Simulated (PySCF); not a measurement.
# The cost of calculations on C10H16O3

C10H16O3 (SMILES CC1C(=O)OC2CC(C)(O)C(C)C21) has 29 atoms, and is taken here as neutral and with spin multiplicity 1. An NMR calculation at the B3LYP/pcSseg-1 level (301 basis functions) needed 2.1 min in PySCF, on 1 thread of an Intel Xeon Platinum 8259CL (Cascade Lake). Every run below took under five minutes.

Neighbour distances: C–O 1.20 to 1.43 Å, C–C 1.53 to 1.56 Å, O–H 0.96 Å, C–H 1.08 to 1.10 Å. NMR calculations, run with PySCF 2.14.0 (with in-house routines). Settings: pcSseg-1 (301 functions); density fitting. Each one ran with 1 thread of an Intel Xeon Platinum 8259CL (Cascade Lake).
- PBE: 3.5 min; mean C shielding 122.2 ppm, mean H shielding 29.88 ppm, HOMO–LUMO gap 5.35 eV
- B3LYP: 2.1 min; mean C shielding 121.5 ppm, mean H shielding 30.10 ppm, HOMO–LUMO gap 7.48 eV
- PBE0: 2.1 min; mean C shielding 127.9 ppm, mean H shielding 30.00 ppm, HOMO–LUMO gap 8.00 eV

With matching settings and hardware, PBE0 took about 0.60 times as long as PBE. A ratio under one can come from fewer iterations or a quieter host.

Each time is the wall time of a single run on a host shared with other jobs, which makes it rough. The results hold for the settings shown, and need not be converged.
